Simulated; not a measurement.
# What PBE and HSE06 cost for Ge3Si

The system is a periodic cell of composition Ge3Si. A run at the HSE06 level (128 atoms, 1×1×1 k mesh) needed 3.3 min, on one NVIDIA GB300 GPU and 8 threads of an Arm Neoverse V2. Every run below took under five minutes.

Cell: 128 atoms, space group P1, edges of 15.855 Å, angles of 60°, 22.02 Å³ per atom. Single points with forces, populations and analysis of states, computed with an electronic-structure code. Settings: a 1×1×1 k mesh; no spin polarisation. Each run used one NVIDIA GB300 GPU and 8 threads of an Arm Neoverse V2.

| Method | Basis | Gap (eV) | Largest force (eV/Å) | Wall time |
| --- | --- | --- | --- | --- |
| PBE | PAW, 420 eV | 0.37 | 0.115 | 7.7 s |
| r²SCAN | PAW, 500 eV | 0.65 | 0.126 | 14 s |
| HSE06 | PAW, 420 eV | 1.07 | 0.115 | 3.3 min |

No ratio to PBE is drawn for r²SCAN or HSE06, because of different settings or a GPU on a shared host. From PBE to HSE06 the gap goes from 0.37 to 1.07 eV.

The HSE06 run was launched with `dft run in.yaml --threads 8 --pin off --max-ram 118750MiB --runs-dir r --events-out ev --progress --plain --backend cuda --devices 0,`.

Times are wall-clock times, each measured once on a host shared with other jobs, which makes it rough. Other jobs may have used the GPU too. The times of the program are those of a development build of December 2026. Gaps are read on the k mesh, which can miss the band edges. Results belong to these settings; their convergence is not shown here.
